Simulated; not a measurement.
# MgSc3: results and run times by method

The system is a crystal of composition MgSc3. A relaxation of cell and atoms at the r²SCAN level (4 atoms, 15×15×4 k mesh) finished in 13 min, on 1 thread of an Arm Neoverse V1.

Starting cell: 4 atoms, space group P-6m2, edges of 3.281, 3.281 and 10.645 Å, angles of 90°, 90° and 120°, 24.81 Å³ per atom. Relaxations of cell and atoms, computed with an electronic-structure code.

| Method | Basis | k mesh | Relaxed volume (Å³/atom) | Gap (eV) | Net moment (μB) | Wall time | Hardware | Notes |
| --- | --- | --- | --- | --- | --- | --- | --- | --- |
| PBE | PAW, 420 eV | 18×18×6 | 24.51 | none | – | 2.5 min | 1 thread, AMD EPYC 7R43 (Zen 3) | no spin polarisation |
| r²SCAN | PAW, 500 eV | 15×15×4 | 24.68 | none | 0.82 | 13 min | 1 thread, Arm Neoverse V1 | spin-polarised; also populations |

No cost ratio is given, since the runs differ in hardware and settings.

The r²SCAN run was launched with `dft run input.yaml --threads 1 --pin off --max-ram 2560MiB --backend cpu --events-out ev --progress --plain --runs-dir out`.

Each time is the wall time of a single run on a shared host, where other jobs can slow it. The program was a development build of December 2026, and later builds may differ in speed. With spin, its times can include a search for a lower state. Some runs may not have reached the lowest state. Results belong to these settings; their convergence is not shown here.
